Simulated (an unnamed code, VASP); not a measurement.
# How long does HSE06 take for In4Se5?

The system is an interface cell of composition In4Se5. A run at the HSE06 level (9 atoms, 6×6×1 k mesh) finished in 2.9 min in the unnamed code, on 2 threads of an Intel Xeon 6975P-C (Granite Rapids).

Cell: 9 atoms, edges of 3.980, 3.980 and 30.310 Å, angles of 90°, 90° and 120°. Single points, computed with the unnamed code. Each run used 2 threads of an Intel Xeon 6975P-C (Granite Rapids).
- PBEsol+SOC (plane waves to 420 eV with fully relativistic PAW; 12×12×1 mesh; noncollinear spin; also forces): 2.8 min; gap 0.47 eV, largest force 0.048 eV/Å
- HSE06 (plane waves to 420 eV with PAW (an earlier set); 6×6×1 mesh; no spin polarisation; also fields on a grid): 2.9 min; gap 1.28 eV

No cost ratio is given, since the runs differ in settings.

Another structure of this composition: 9 atoms, edges of 4.047, 4.047 and 30.510 Å, angles of 90°, 90° and 120°. Single point with forces, stress and fields on a grid, run with VASP 6.6.1. Settings: plane waves to 440 eV with PAW (In_d, Se); a 12×12×1 k mesh; no spin polarisation; r²SCAN. Result: gap 0.90 eV, largest force 0.015 eV/Å.

The HSE06 run was launched with `dft run input.yaml --threads 2 --pin off --max-ram 5120MiB --backend cpu --events-out ev --progress --plain --runs-dir out`.

Each time is the wall time of a single run on a shared host, where other jobs can slow it. The unnamed code was a development build of December 2026, and later builds may differ in speed. With spin, its times can include a search for a lower state. Gaps lie between the cell's highest filled and lowest empty level on the k mesh. Results belong to these settings; their convergence is not shown here.
